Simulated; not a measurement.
# The cost of calculations on Ga31Sb33

The system is a supercell of composition Ga31Sb33 with a charge of +2 per cell. A run at the HSE06 level (64 atoms, 1×1×1 shifted k mesh) finished in 53 s, on one NVIDIA GB200 GPU and 8 threads of an Arm Neoverse V2.

Cell: 64 atoms, edges of 12.227 Å, angles of 90°, 28.56 Å³ per atom. Single point with forces, populations and analysis of states, computed with an electronic-structure code. Settings: plane waves to 420 eV with PAW; a 1×1×1 shifted k mesh; no spin polarisation; symmetry off. HSE06 took 53 s on one NVIDIA GB200 GPU and 8 threads of an Arm Neoverse V2. Result: largest force 0.153 eV/Å.

At one k point in this cell, the results of HSE06 may be off.

Starting cell: 64 atoms, edges of 12.227 Å, angles of 90°, 28.56 Å³ per atom. Its atoms' positions may differ from those above. Relaxation of the atoms, run with an electronic-structure code. Further output: populations. Settings: plane waves to 420 eV with PAW; a 1×1×1 shifted k mesh; no spin polarisation; symmetry off. PBEsol took 5.3 s on one NVIDIA GB200 GPU and 8 threads of an Arm Neoverse V2. Result: gap 0.47 eV.

The HSE06 run was launched with `dft run in.yaml --threads 8 --pin off --max-ram 118750MiB --runs-dir r --events-out ev --progress --plain --backend cuda --devices 0, --max-vram 170GiB`.

Each time is the wall time of a single run on a host shared with other jobs, which makes it rough. Other jobs may have used the GPU too. The times of the program are those of a development build of December 2026. Gaps lie between the cell's highest filled and lowest empty level on the k mesh. Results belong to these settings; their convergence is not shown here.
